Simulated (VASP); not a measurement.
# W3Se4S2: results and run times by method

The system is a crystal of composition W3Se4S2. A run at the r²SCAN level (9 atoms, 9×9×1 k mesh) finished in 27 min in VASP, with 1 MPI rank on an AMD EPYC (Zen 5).

Cell: 9 atoms, space group P3m1, edges of 3.275, 3.275 and 30.268 Å, angles of 90°, 90° and 120°, 31.24 Å³ per atom. Single points with forces and stress, computed with VASP 6.6.1. Settings: a 9×9×1 k mesh; no spin polarisation. Hardware for each run: 1 MPI rank on an AMD EPYC (Zen 5).
- LDA (plane waves to 500 eV with PAW (S, Se, W_sv)): 3.8 min; gap 0.72 eV, largest force 0.707 eV/Å
- r²SCAN (plane waves to 550 eV with PAW (S, Se, W_sv); also fields on a grid): 27 min; gap 0.80 eV, largest force 0.412 eV/Å

No cost ratio is given, since the runs differ in settings. The time of r²SCAN includes a first step with PBE, which took 5.0 min.

Each step of the r²SCAN run was launched with `mpirun -np 1 vasp_std > vasp.out`.

Each time is the wall time of a single run on a host shared with other jobs, which makes it rough. Gaps are read on the k mesh, which can miss the band edges. The results hold for the settings shown, and need not be converged.
